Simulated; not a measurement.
# Te2Se at 3 levels of theory: results, times and hardware

Te2Se has 3 atoms, and is taken here with a charge of +1 and with spin multiplicity 2. A run at the PBE0-D4/def2-TZVP level (148 basis functions) took 7.5 s, on 4 threads of an Arm Neoverse V2, building on an earlier run. Every run below took under a minute.

Neighbour distances: Te–Te 2.73 Å, Te–Se 2.56 Å. Single points, computed with an electronic-structure code. Settings: def2-TZVP (148 functions); unrestricted; no search from other starts; core potential; started from an earlier run. Each run used 4 threads of an Arm Neoverse V2.
- PBE-D4: 5.5 s; energy −2937.01216 hartree
- r²SCAN-D4: 14 s; energy −2937.56493 hartree
- PBE0-D4: 7.5 s; energy −2937.10785 hartree

No ratio to PBE-D4 is drawn for r²SCAN-D4 or PBE0-D4, because of a start from an earlier run.

The PBE0-D4 run was launched with `dft run in.yaml --threads 4 --pin off --events-out ev --progress --plain --max-ram 3916MiB`.

Times are wall-clock times, each measured once on a host shared with other jobs, which makes it rough. The times of the program are those of a development build of December 2026. The results hold for the settings shown, and need not be converged.
